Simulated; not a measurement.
# What MP2 and CCSD(T) cost for CH5BGeZn

CH5BGeZn has 9 atoms, and is taken here as neutral and with spin multiplicity 1. A run at the CCSD(T)/def2-SVP level (116 basis functions) needed 26 s, on 2 threads of an Arm Neoverse V1.

Neighbour distances include: Zn–Ge 2.58 Å, Ge–C 2.00 Å, B–Ge 2.36 Å, B–C 1.58 Å. Single points, run with an electronic-structure code. Each run used 2 threads of an Arm Neoverse V1.

| Method | Basis | Energy (hartree) | Correlation energy (hartree) | Wall time | Notes |
| --- | --- | --- | --- | --- | --- |
| MP2 | def2-TZVPP (244 functions) | −3919.96982 | −1.37976 | 10 s | 16 frozen orbitals |
| CCSD(T) | def2-SVP (116 functions) | −3918.88534 | −0.87437 | 26 s | 16 frozen orbitals |

No ratio is drawn from the two times, since the runs differ in settings.

The CCSD(T)/def2-SVP run was launched with `dft run input.yaml --threads 2 --pin off --max-ram 4350MiB --events-out events.jsonl --progress --plain --runs-dir runs`.

Times are wall-clock times, each measured once on a host shared with other jobs, which makes it rough. The program was a development build of December 2026, and later builds may differ in speed. Unless noted, its times include a search for a lower state from other starts. The results hold for the settings shown, and need not be converged.
